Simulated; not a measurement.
# How long does CCSD(T) take for C3H7NSeSi?

C3H7NSeSi (SMILES CC(C#N)[SiH2][SeH]) has 13 atoms, and is taken here as neutral and with spin multiplicity 1. A run at the CCSD(T)/def2-SVP level (141 basis functions) took 27 s, on 4 threads of an Arm Neoverse V1.

Neighbour distances include: Si–Se 2.29 Å, Si–C 1.92 Å, C–N 1.16 Å, C–C 1.46 to 1.54 Å. Single points, run with an electronic-structure code. Hardware for each run: 4 threads of an Arm Neoverse V1.
- MP2 (def2-TZVPP, 312 functions; 18 frozen orbitals): 9.0 s; energy −2862.08963 hartree, correlation energy −1.08297 hartree
- CCSD(T) (def2-SVP, 141 functions; 18 frozen orbitals): 27 s; energy −2861.39424 hartree, correlation energy −0.98226 hartree

No cost ratio is given, since the runs differ in settings.

Another geometry was used too. Neighbour distances include: Si–Se 2.27 Å, Si–C 1.93 Å, C–N 1.15 Å, C–C 1.43 to 1.53 Å. Single point, run with an electronic-structure code. Settings: def2-SVP (141 functions); no search from other starts. r²SCAN-D4 took 2.2 s on 4 threads of an Arm Neoverse V1. Result: energy −2863.69260 hartree.

The CCSD(T)/def2-SVP run was launched with `dft run input.yaml --threads 4 --pin off --max-ram 7830MiB --events-out events.jsonl --progress --plain --runs-dir runs`.

Each time is the wall time of a single run on a shared host, where other jobs can slow it. The times of the program are those of a development build of December 2026. Unless noted, its times include a search for a lower state from other starts. The results hold for the settings shown, and need not be converged.
